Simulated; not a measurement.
# CBr2ClF: results and run times by method

CBr2ClF has 5 atoms, and is taken here with a charge of +1 and with spin multiplicity 2. A run at the PBE0/def2-TZVPD level (237 basis functions) finished in 42 s, on 2 threads of an Intel Xeon Platinum 8488C (Sapphire Rapids). Every run below took under a minute.

Neighbour distances: C–Br 1.95 Å, C–Cl 1.77 Å, C–F 1.33 Å. Single point, computed with an electronic-structure code. Settings: def2-TZVPD (237 functions); unrestricted. PBE0 took 42 s on 2 threads of an Intel Xeon Platinum 8488C (Sapphire Rapids). Result: energy −5745.24058 hartree.

Another geometry was used too. Neighbour distances: C–Br 1.94 Å, C–Cl 1.75 Å, C–F 1.33 Å. Single point, run with an electronic-structure code. Settings: aug-cc-pVDZ (145 functions); unrestricted. BLYP took 16 s on 1 thread of an Arm Neoverse V1. Result: energy −5746.28474 hartree.

The PBE0/def2-TZVPD run was launched with `dft run input.yaml --threads 2 --pin off --max-ram 4350MiB --events-out events.jsonl --progress --plain --runs-dir runs`.

Each time is the wall time of a single run on a shared host, where other jobs can slow it. The program was a development build of December 2026, and later builds may differ in speed. Unless noted, its times include a search for a lower state from other starts. Results belong to these settings; their convergence is not shown here.
